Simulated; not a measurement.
# YbO: results and run times by method

The system is a crystal of composition YbO. A run at the r²SCAN level (2 atoms, 12×12×12 k mesh) finished in 6.5 s, on 2 threads of an Arm Neoverse V1. Every run below took under ten seconds.

Cell: 2 atoms, space group Pm-3m, edges of 2.975 Å, angles of 90°, 13.17 Å³ per atom. Single points with forces, stress and populations, computed with an electronic-structure code. Settings: a 12×12×12 k mesh; no spin polarisation. Each one ran with 2 threads of an Arm Neoverse V1.
- LDA (plane waves to 420 eV with PAW): 2.1 s; no gap, pressure −12.6 GPa
- PBEsol (plane waves to 420 eV with PAW): 2.0 s; no gap, pressure −7.0 GPa
- r²SCAN (plane waves to 500 eV with PAW; also fields on a grid): 6.5 s; no gap, pressure −5.0 GPa

No ratio to LDA is drawn for r²SCAN, since the runs differ in settings.

The r²SCAN run was launched with `dft run input.yaml --threads 2 --pin off --max-ram 2662MiB --backend cpu --events-out ev --progress --plain --runs-dir out`.

Each time is the wall time of a single run on a shared host, where other jobs can slow it. The program was a development build of December 2026, and later builds may differ in speed. The results hold for the settings shown, and need not be converged.
